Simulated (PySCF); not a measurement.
# C3H7FGeO: results and run times by method

C3H7FGeO (SMILES C[C](=O)[GeH2][CH2]F) has 13 atoms, and is taken here as neutral and with spin multiplicity 1. An NMR calculation at the PBE0/ANO-RCC-VDZP level (132 basis functions) took 24 s in PySCF, on 1 thread of an AMD EPYC 9R45 (Zen 5). Every run below took under a minute.

Neighbour distances include: Ge–C 2.00 to 2.02 Å, C–F 1.38 Å, C–O 1.20 Å, C–C 1.49 Å. NMR calculations with field gradients, computed with PySCF 2.14.0 (with in-house routines). Settings: density fitting. Each run used 1 thread of an AMD EPYC 9R45 (Zen 5).

| Method | Basis | Mean C shielding (ppm) | Mean H shielding (ppm) | HOMO–LUMO gap (eV) | Wall time | Notes |
| --- | --- | --- | --- | --- | --- | --- |
| B97-2 | cc-pVDZ (132 functions) | 85.2 | 28.14 | 5.49 | 12 s |  |
| PBE0 | ANO-RCC-VDZP (132 functions) | 69.4 | 27.93 | 5.91 | 24 s | continuum solvent, tetrahydrofuran |

No cost ratio is given, since the runs differ in settings.

Each time is the wall time of a single run on a shared host, where other jobs can slow it. Results belong to these settings; their convergence is not shown here.
